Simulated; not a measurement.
# What PBE and r²SCAN cost for ScRu3C

The system is a crystal of composition ScRu3C. A relaxation of cell and atoms at the r²SCAN level (5 atoms, 10×10×10 k mesh) finished in 57 s, on 1 thread of an Arm Neoverse V2. Every run below took under a minute.

Starting cell: 5 atoms, space group Pm-3m, edges of 4.061 Å, angles of 90°, 13.40 Å³ per atom. Relaxations of cell and atoms, computed with an electronic-structure code. Settings: a 10×10×10 k mesh; no spin polarisation.
- PBE (plane waves to 420 eV with PAW): 23 s on 1 thread of an Intel Xeon Platinum 8488C (Sapphire Rapids); relaxed volume 13.53 Å³/atom, no gap
- r²SCAN (plane waves to 500 eV with PAW): 57 s on 1 thread of an Arm Neoverse V2; relaxed volume 13.35 Å³/atom, no gap

No cost ratio is given, since the runs differ in hardware and settings.

The r²SCAN run was launched with `dft run input.yaml --threads 1 --pin off --max-ram 2560MiB --backend cpu --events-out ev --progress --plain --runs-dir out`.

Times are wall-clock times, each measured once on a shared host, where other jobs can slow it. The program was a development build of December 2026, and later builds may differ in speed. The results hold for the settings shown, and need not be converged.
